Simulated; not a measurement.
# Li2Sn3 at 8 levels of theory: results, times and hardware

Li2Sn3 has 5 atoms, and is taken here with a charge of −1 and with spin multiplicity 2. A run at the CCSD(T)/def2-SVPD level (120 basis functions) took 89 s, on 4 threads of an Arm Neoverse V2, building on an earlier run. Every run below took under five minutes.

Neighbour distances: Sn–Sn 2.81 to 3.41 Å, Li–Sn 2.73 to 3.33 Å, Li–Li 3.14 Å. Single points, run with an electronic-structure code. Settings: unrestricted; no search from other starts; core potential; started from an earlier run. Each run used 4 threads of an Arm Neoverse V2.

| Method | Basis | Energy (hartree) | Correlation energy (hartree) | Wall time | Notes |
| --- | --- | --- | --- | --- | --- |
| PBE-D4 | def2-TZVPD (202 functions) | −658.07854 | – | 5.5 s | also forces |
| r²SCAN-D4 | def2-TZVPD (202 functions) | −658.34924 | – | 14 s |  |
| HF | def2-TZVPD (202 functions) | −655.07709 | – | 16 s |  |
| PBE0-D4 | def2-TZVPD (202 functions) | −658.10098 | – | 11 s |  |
| ωB97X-V | def2-TZVPD (202 functions) | −658.00413 | – | 30 s |  |
| PBE-QIDH | def2-TZVPD (202 functions) | −657.50445 | – | 16 s | 12 frozen orbitals |
| MP2 | def2-TZVPD (202 functions) | −656.11426 | −1.03716 | 13 s | 12 frozen orbitals |
| CCSD(T) | def2-SVPD (120 functions) | −655.44199 | −0.39194 | 89 s | 12 frozen orbitals |

No ratio to PBE-D4/def2-TZVPD is drawn for the higher levels, since the runs differ in settings. The highest filled level lies above zero in at least one run, where the extra charge is then held only by the finite basis. ⟨S²⟩ of the unrestricted determinant reaches 1.47, against 0.75 for a pure spin state.

The CCSD(T)/def2-SVPD run was launched with `dft run in.yaml --threads 4 --pin off --events-out ev --progress --plain --max-ram 4787MiB`.

Times are wall-clock times, each measured once on a shared host, where other jobs can slow it. The program was a development build of December 2026, and later builds may differ in speed. The results hold for the settings shown, and need not be converged.
